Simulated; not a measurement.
# What PBE and r²SCAN cost for KMnTe2

The system is a crystal of composition KMnTe2. A run at the r²SCAN level (4 atoms, 6×6×6 k mesh) finished in 2.4 min, on 1 thread of an Arm Neoverse V2. Every run below took under five minutes.

Cell: 4 atoms, space group I-4m2, edges of 7.777 Å, angles of 147.6°, 147.6° and 46.5°, 33.68 Å³ per atom. Single points with forces and stress, computed with an electronic-structure code.

| Method | Basis | k mesh | Gap (eV) | Pressure (GPa) | Largest force (eV/Å) | Net moment (μB) | Wall time | Hardware | Notes |
| --- | --- | --- | --- | --- | --- | --- | --- | --- | --- |
| PBE | PAW, 420 eV | 14×14×14 | none | −4.5 | 1.323 | – | 1.7 min | 1 thread, Intel Xeon at 2.8 GHz (Skylake/Cascade Lake) | no spin polarisation; also fields on a grid |
| r²SCAN | PAW, 500 eV | 6×6×6 | none | 0.2 | 0.194 | 4.00 | 2.4 min | 1 thread, Arm Neoverse V2 | spin-polarised; also populations |

No cost ratio is given, since the runs differ in hardware and settings.

The r²SCAN run was launched with `dft run input.yaml --threads 1 --pin off --max-ram 2560MiB --backend cpu --events-out ev --progress --plain --runs-dir out`.

Each time is the wall time of a single run on a shared host, where other jobs can slow it. The program was a development build of December 2026, and later builds may differ in speed. Some runs may not have reached the lowest state. Results belong to these settings; their convergence is not shown here.
